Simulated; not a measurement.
In5P5 at 2 levels of theory: results, times and hardware

The system is an interface cell of composition In5P5. A relaxation of the atoms and part of the cell at the r²SCAN level (10 atoms, 9×9×2 k mesh) needed 30 s, on 4 threads of an Intel Xeon 6975P-C (Granite Rapids). Every run below took under five minutes.

Starting cell: 10 atoms, edges of 4.177, 4.177 and 17.053 Å, angles of 90°, 90° and 120°. Relaxation of the atoms and part of the cell, computed with an electronic-structure code. Further output: fields on a grid. Settings: plane waves to 500 eV with PAW (an earlier set); a 9×9×2 k mesh; no spin polarisation. r²SCAN took 30 s on 4 threads of an Intel Xeon 6975P-C (Granite Rapids). Result: gap 1.04 eV.

Another structure of this composition, at the start: 10 atoms, edges of 4.214, 4.214 and 17.205 Å, angles of 90°, 90° and 120°. Relaxation of the atoms and part of the cell, computed with an electronic-structure code. Further output: fields on a grid. Settings: plane waves to 600 eV with PAW (an earlier set); a 9×9×2 k mesh; no spin polarisation. PBE took 65 s on 4 threads of an Intel Xeon Platinum 8259CL (Cascade Lake). Result: gap 0.46 eV.

The r²SCAN run was launched with:
    dft run input.yaml --threads 4 --pin off --max-ram 10240MiB --backend cpu --events-out ev --progress --plain --runs-dir out

Each time is the wall time of a single run on a host shared with other jobs, which makes it rough. The times of the program are those of a development build of December 2026. Gaps lie between the cell's highest filled and lowest empty level on the k mesh. The results hold for the settings shown, and need not be converged.
